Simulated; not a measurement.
# Timings for C3H5NS: PBE, CCSD(T) and more

C3H5NS (SMILES C=C=NCS) has 10 atoms, and is taken here as neutral and with spin multiplicity 1. A run at the CCSD(T)/def2-TZVPP level (236 basis functions) finished in 1.7 min, on 4 threads of an Arm Neoverse V1. Every run below took under five minutes.

Neighbour distances include: C–S 1.81 Å, C–N 1.21 to 1.45 Å, C–C 1.31 Å, S–H 1.34 Å. Single points, run with an electronic-structure code. Each one ran with 4 threads of an Arm Neoverse V1.

| Method | Basis | Energy (hartree) | Correlation energy (hartree) | HOMO–LUMO gap (eV) | Dipole (D) | Wall time | Notes |
| --- | --- | --- | --- | --- | --- | --- | --- |
| PBE-D4 | def2-TZVPP (236 functions) | −569.90935 | – | 4.29 | 1.04 | 2.8 s | also forces |
| r²SCAN-D4 | def2-TZVPP (236 functions) | −570.16230 | – | 4.74 | 1.11 | 4.0 s | also forces |
| PBE0-D4 | def2-TZVPP (236 functions) | −569.94895 | – | 6.52 | – | 3.1 s |  |
| ωB97M-V | def2-TZVPP (236 functions) | −570.19345 | – | 10.86 | 1.09 | 11 s | also forces |
| ωB97X-V | def2-TZVPP (236 functions) | −570.17300 | – | 11.09 | – | 7.5 s |  |
| B2PLYP | def2-TZVPP (236 functions) | −570.01370 | – | – | – | 6.0 s | 9 frozen orbitals |
| MP2 | def2-QZVPP (448 functions) | −569.44430 | −0.91450 | – | – | 32 s | 9 frozen orbitals |
| CCSD(T) | def2-TZVPP (236 functions) | −569.44770 | −0.93676 | – | – | 1.7 min | 9 frozen orbitals |

On like hardware and at like settings, r²SCAN-D4/def2-TZVPP took about 1.4 times as long as PBE-D4/def2-TZVPP, and ωB97M-V/def2-TZVPP about 3.8 times. No ratio to PBE-D4/def2-TZVPP is drawn for the other higher levels, since the runs differ in settings.

The CCSD(T)/def2-TZVPP run was launched with `dft run in.yaml --threads 4 --pin off --events-out ev --progress --plain --max-ram 10444MiB`.

Times are wall-clock times, each measured once on a host shared with other jobs, which makes it rough. The program was a development build of December 2026, and later builds may differ in speed. Unless noted, its times include a search for a lower state from other starts. Results belong to these settings; their convergence is not shown here.
